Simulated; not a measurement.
# Timings for HfZnAl2: PBE and r²SCAN

The system is a crystal of composition HfZnAl2. A relaxation of cell and atoms at the r²SCAN level (4 atoms, 12×12×12 k mesh) took 2.6 min, on 1 thread of an Arm Neoverse V2.

Starting cell: 4 atoms, space group P4/mmm, edges of 4.039, 4.039 and 3.998 Å, angles of 90°, 16.30 Å³ per atom. Relaxations of cell and atoms, computed with an electronic-structure code. Settings: a 12×12×12 k mesh; no spin polarisation. Each run used 1 thread of an Arm Neoverse V2.

| Method | Basis | Relaxed volume (Å³/atom) | Gap (eV) | Wall time |
| --- | --- | --- | --- | --- |
| PBE | PAW, 420 eV | 16.72 | none | 73 s |
| r²SCAN | PAW, 500 eV | 16.34 | none | 2.6 min |

No ratio is drawn from the two times, since the runs differ in settings.

The r²SCAN run was launched with `dft run input.yaml --threads 1 --pin off --max-ram 2560MiB --backend cpu --events-out ev --progress --plain --runs-dir out`.

Each time is the wall time of a single run on a host shared with other jobs, which makes it rough. The times of the program are those of a development build of December 2026. The results hold for the settings shown, and need not be converged.
